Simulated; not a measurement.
# MgScBO4 at 2 levels of theory: results, times and hardware

The system is a periodic cell of composition MgScBO4. A run at the r²SCAN level (28 atoms, 6×2×2 k mesh) took 2.1 min, on 1 thread of an Arm Neoverse V2. Every run below took under five minutes.

Cell: 28 atoms, space group Pmc2_1, edges of 3.262, 9.526 and 9.542 Å, angles of 90°, 10.59 Å³ per atom. Single points with forces, stress, populations and field gradients, run with an electronic-structure code. Settings: a 6×2×2 k mesh; no spin polarisation. Each one ran with 1 thread of an Arm Neoverse V2.
- PBE (plane waves to 420 eV with PAW): 64 s; gap 3.40 eV, pressure −1.1 GPa, largest force 0.143 eV/Å
- r²SCAN (plane waves to 500 eV with PAW): 2.1 min; gap 3.89 eV, pressure −5.4 GPa, largest force 0.374 eV/Å

No cost ratio is given, since the runs differ in settings.

The r²SCAN run was launched with `dft run input.yaml --threads 1 --pin off --max-ram 2560MiB --backend cpu --events-out ev --progress --plain --runs-dir out`.

Times are wall-clock times, each measured once on a host shared with other jobs, which makes it rough. The program was a development build of December 2026, and later builds may differ in speed. Gaps are read on the k mesh, which can miss the band edges. Results belong to these settings; their convergence is not shown here.
